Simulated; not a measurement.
# How long does r²SCAN take for C2H6MgSn?

C2H6MgSn (SMILES C[CH2][Sn][MgH]) has 10 atoms, and is taken here as neutral and with spin multiplicity 3, which need not be its ground state. A run at the r²SCAN-D4/def2-SVP level (102 basis functions) needed 3.6 s, on 2 threads of an Intel Xeon at 2.7 GHz. Every run below took under ten seconds.

Neighbour distances include: Mg–Sn 2.64 Å, Sn–C 2.28 Å, C–C 1.53 Å, Mg–H 1.65 Å. Single points, run with an electronic-structure code. Settings: unrestricted. Hardware for each run: 2 threads of an Intel Xeon at 2.7 GHz.

| Method | Basis | Energy (hartree) | Wall time | Notes |
| --- | --- | --- | --- | --- |
| r²SCAN-D4 | def2-SVP (102 functions) | −494.01158 | 3.6 s | no search from other starts; core potential |
| HF | STO-3G (52 functions) | −6238.65066 | 1.2 s |  |

No cost ratio is given, since the runs differ in settings.

The r²SCAN-D4/def2-SVP run was launched with `dft run input.yaml --threads 2 --pin off --max-ram 4350MiB --events-out events.jsonl --progress --plain --runs-dir runs`.

Each time is the wall time of a single run on a host shared with other jobs, which makes it rough. The program was a development build of December 2026, and later builds may differ in speed. Unless noted, its times include a search for a lower state from other starts. The results hold for the settings shown, and need not be converged.
